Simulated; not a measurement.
# How long does r²SCAN take for W3MoAl?

The system is a crystal of composition W3MoAl. A run at the r²SCAN level (5 atoms, 8×8×6 k mesh) needed 74 s, on 1 thread of an Arm Neoverse N1. Every run below took under five minutes.

Cell: 5 atoms, space group P4mm, edges of 3.803, 3.803 and 6.359 Å, angles of 90°, 18.40 Å³ per atom. Single points with forces and stress, computed with an electronic-structure code. Settings: an 8×8×6 k mesh; no spin polarisation. Each run used 1 thread of an Arm Neoverse N1.
- PBE (plane waves to 420 eV with PAW; also bands on a path, DOS, Bader charges and populations): 3.6 min; no gap, pressure 0.0 GPa, largest force 0.003 eV/Å
- r²SCAN (plane waves to 500 eV with PAW): 74 s; no gap, pressure −2.8 GPa, largest force 0.203 eV/Å

No cost ratio is given, since the runs differ in settings.

The r²SCAN run was launched with `dft run input.yaml --threads 1 --pin off --max-ram 2560MiB --backend cpu --events-out ev --progress --plain --runs-dir out`.

Times are wall-clock times, each measured once on a shared host, where other jobs can slow it. The program was a development build of December 2026, and later builds may differ in speed. Results belong to these settings; their convergence is not shown here.
